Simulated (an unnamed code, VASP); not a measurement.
# How long does HSE06 take for OsIF?

The system is a slab of composition OsIF. A run at the HSE06 level (3 atoms, 6×6×1 k mesh) needed 3.2 min in the unnamed code, on 4 threads of an Arm Neoverse V1.

Cell: 3 atoms, edges of 3.670, 3.670 and 29.954 Å, angles of 90°, 90° and 120°. Single points with forces, stress and bands on a path, computed with the unnamed code. Settings: no spin polarisation. Each one ran with 4 threads of an Arm Neoverse V1.

| Method | Basis | k mesh | Gap (eV) | Largest force (eV/Å) | Wall time | Notes |
| --- | --- | --- | --- | --- | --- | --- |
| PBE | PAW, 420 eV | 12×12×1 | 0.78 | 0.318 | 8.5 s |  |
| r²SCAN | PAW, 500 eV | 12×12×1 | 1.07 | 0.003 | 14 s |  |
| HF | PAW, 420 eV | 6×6×1 | 8.74 | 3.027 | 3.9 min |  |
| HSE06 | PAW, 420 eV | 6×6×1 | 1.93 | 0.137 | 3.2 min | also fields on a grid |
| PBE0 | PAW, 420 eV | 6×6×1 | 2.66 | 0.196 | 2.9 min | also fields on a grid |

No ratio to PBE is drawn for r²SCAN, HSE06 or PBE0, since the runs differ in settings.

The cell is the same as above. Single points with forces and stress, computed with VASP 6.6.1. Settings: plane waves to 520 eV with PAW (F, I, Os); no spin polarisation.

| Method | k mesh | Gap (eV) | Largest force (eV/Å) |
| --- | --- | --- | --- |
| LDA | 12×12×1 | 0.70 | 0.565 |
| r²SCAN | 12×12×1 | 1.06 | 0.018 |
| HSE06 | 6×6×1 | 1.93 | 0.129 |

From LDA to r²SCAN the gap goes from 0.70 to 1.06 eV.

The starting cell is the same as above. Relaxation of the atoms and part of the cell, run with the unnamed code. Settings: plane waves to 420 eV with PAW; a 6×6×1 k mesh; no spin polarisation. HSE06 took 5.8 min on 4 threads of an Arm Neoverse V1. Result: gap 1.94 eV.

Another structure of this composition, at the start: 3 atoms, edges of 3.187, 3.187 and 29.954 Å, angles of 90°, 90° and 120°. Relaxations of the atoms and part of the cell, computed with the unnamed code. Settings: a 12×12×1 k mesh; no spin polarisation. Hardware for each run: 4 threads of an Arm Neoverse V1.

| Method | Basis | Gap (eV) | Wall time |
| --- | --- | --- | --- |
| PBEsol | PAW, 420 eV | none | 26 s |
| r²SCAN | PAW, 500 eV | 1.07 | 2.6 min |

No ratio is drawn from the two times, since the runs differ in settings.

The HSE06 (unnamed code, single point) run was launched with `dft run input.yaml --threads 4 --pin off --max-ram 5529MiB --backend cpu --events-out ev --progress --plain --runs-dir out`.

Each time is the wall time of a single run on a shared host, where other jobs can slow it. The unnamed code was a development build of December 2026, and later builds may differ in speed. Gaps lie between the cell's highest filled and lowest empty level on the k mesh. The results hold for the settings shown, and need not be converged.
